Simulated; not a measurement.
# What PBE and r²SCAN cost for ReAg2Cl6

The system is a crystal of composition ReAg2Cl6. A run at the r²SCAN+U level (9 atoms, 4×4×4 k mesh) needed 10 s, on 8 threads of an Arm Neoverse V2.

Cell: 9 atoms, space group R-3, edges of 6.746 Å, angles of 58.3°, 23.19 Å³ per atom. Single points with forces, stress and populations, run with an electronic-structure code. Settings: a 4×4×4 k mesh; spin-polarised.

| Method | Basis | Gap (eV) | Pressure (GPa) | Largest force (eV/Å) | Net moment (μB) | Wall time | Hardware | Notes |
| --- | --- | --- | --- | --- | --- | --- | --- | --- |
| LDA+U | PAW, 420 eV | none | −3.8 | 0.436 | 0.00 | 5.3 s | 4 threads, Arm Neoverse V1 | U = 6 eV on Re; total moment held |
| PBE | PAW, 420 eV | 0.67 | 2.2 | 0.203 | 3.00 | 7.8 s | 4 threads, Arm Neoverse V2 |  |
| r²SCAN+U | PAW, 500 eV | 2.67 | 1.7 | 0.371 | 3.00 | 10 s | 8 threads, Arm Neoverse V2 | U = 3 eV on Re |

No ratio to PBE is drawn for r²SCAN+U, since the runs differ in hardware and settings.

Starting cell: 9 atoms, space group R-3, edges of 6.746 Å, angles of 58.3°, 23.19 Å³ per atom. Relaxation of cell and atoms, computed with an electronic-structure code. Settings: plane waves to 500 eV with PAW (an earlier set); a 5×5×5 k mesh; no spin polarisation. r²SCAN took 86 s on 4 threads of an Intel Xeon Platinum 8488C (Sapphire Rapids). Result: relaxed volume 23.04 Å³/atom, no gap.

The r²SCAN+U run was launched with `dft run input.yaml --threads 8 --pin off --max-ram 12288MiB --backend cpu --events-out ev --progress --plain --runs-dir out`.

Each time is the wall time of a single run on a shared host, where other jobs can slow it. The program was a development build of December 2026, and later builds may differ in speed. Gaps are read on the k mesh, which can miss the band edges. Results belong to these settings; their convergence is not shown here.
